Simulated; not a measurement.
What PBEsol and r²SCAN cost for ZnSnP2

The system is a crystal of composition ZnSnP2. A relaxation of cell and atoms at the r²SCAN+rVV10 level (8 atoms, 6×4×4 k mesh) took 60 s, on 4 threads of an Arm Neoverse V2. Every run below took under five minutes.

Starting cell: 8 atoms, space group Pmc2_1, edges of 3.975, 6.852 and 6.535 Å, angles of 90°, 22.25 Å³ per atom. Relaxation of cell and atoms, run with an electronic-structure code. Settings: plane waves to 500 eV with PAW; a 6×4×4 k mesh; no spin polarisation. r²SCAN+rVV10 took 60 s on 4 threads of an Arm Neoverse V2. Result: relaxed volume 22.34 Å³/atom, gap 0.99 eV.

Starting cell: 8 atoms, space group P1, edges of 3.986, 6.901 and 6.513 Å, angles of 90.1°, 88.7° and 90.2°, 22.39 Å³ per atom. Relaxation of cell and atoms, computed with an electronic-structure code. Settings: plane waves to 420 eV with PAW; a 4×4×4 k mesh; no spin polarisation. PBEsol took 41 s on 4 threads of an Arm Neoverse V2. Result: relaxed volume 22.28 Å³/atom, gap 0.54 eV.

The r²SCAN+rVV10 run was launched with:
    dft run input.yaml --threads 4 --pin off --max-ram 4608MiB --backend cpu --events-out ev --progress --plain --runs-dir out

Times are wall-clock times, each measured once on a host shared with other jobs, which makes it rough. The times of the program are those of a development build of December 2026. Gaps are read on the k mesh, which can miss the band edges. The results hold for the settings shown, and need not be converged.
